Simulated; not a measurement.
Timings for CH3NSiZn: r²SCAN, CCSD(T) and more

CH3NSiZn (SMILES N#C[SiH2][ZnH]) has 7 atoms, and is taken here as neutral and with spin multiplicity 1. A run at the CCSD(T)/def2-TZVP level (165 basis functions) took 73 s, on 2 threads of an Arm Neoverse V1. Every run below took under five minutes.

Neighbour distances include: Zn–Si 2.38 Å, Si–C 1.87 Å, C–N 1.15 Å, Zn–H 1.56 Å. Single points, computed with an electronic-structure code. Hardware for each run: 2 threads of an Arm Neoverse V1.

Method     Basis                    Energy (hartree)  Wall time  Notes
r²SCAN-D4  def2-SVP (92 functions)  −2163.00103       1.6 s      no search from other starts
HF         STO-3G (40 functions)    −2135.66138       4.2 s

No ratio is drawn from the two times, since the runs differ in settings.

Another geometry was used too. Neighbour distances include: Zn–Si 2.37 Å, Si–C 1.86 Å, C–N 1.17 Å, Zn–H 1.54 Å. Single point, computed with an electronic-structure code. Settings: def2-TZVP (165 functions). CCSD(T) (12 frozen orbitals) took 73 s on 2 threads of an Arm Neoverse V1. Result: energy −2161.93197 hartree, correlation energy −1.10420 hartree.

The CCSD(T)/def2-TZVP run was launched with:
    dft run input.yaml --threads 2 --pin off --max-ram 4350MiB --events-out events.jsonl --progress --plain --runs-dir runs

Times are wall-clock times, each measured once on a host shared with other jobs, which makes it rough. The program was a development build of December 2026, and later builds may differ in speed. Unless noted, its times include a search for a lower state from other starts. Results belong to these settings; their convergence is not shown here.
